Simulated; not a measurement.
# Timings for ThLaCN: LDA, r²SCAN and more

The system is a crystal of composition ThLaCN. A run at the r²SCAN level (4 atoms, 10×10×10 k mesh) took 38 s, on 2 threads of an Intel Xeon Platinum 8259CL (Cascade Lake). Every run below took under a minute.

Cell: 4 atoms, space group R3m, edges of 6.549 Å, angles of 33.7°, 19.30 Å³ per atom. Single points with forces, stress and populations, run with an electronic-structure code. Settings: a 10×10×10 k mesh; no spin polarisation. Each one ran with 2 threads of an Intel Xeon Platinum 8259CL (Cascade Lake).

| Method | Basis | Gap (eV) | Pressure (GPa) | Largest force (eV/Å) | Wall time | Notes |
| --- | --- | --- | --- | --- | --- | --- |
| LDA | PAW, 420 eV | 0.21 | −6.3 | 0.138 | 17 s |  |
| PBEsol | PAW, 420 eV | 0.22 | −4.0 | 0.081 | 18 s |  |
| r²SCAN | PAW, 500 eV | 0.39 | 0.0 | 0.047 | 38 s | also fields on a grid |

No ratio to LDA is drawn for r²SCAN, since the runs differ in settings.

The r²SCAN run was launched with `dft run input.yaml --threads 2 --pin off --max-ram 2662MiB --backend cpu --events-out ev --progress --plain --runs-dir out`.

Each time is the wall time of a single run on a shared host, where other jobs can slow it. The program was a development build of December 2026, and later builds may differ in speed. Gaps are read on the k mesh, which can miss the band edges. The results hold for the settings shown, and need not be converged.
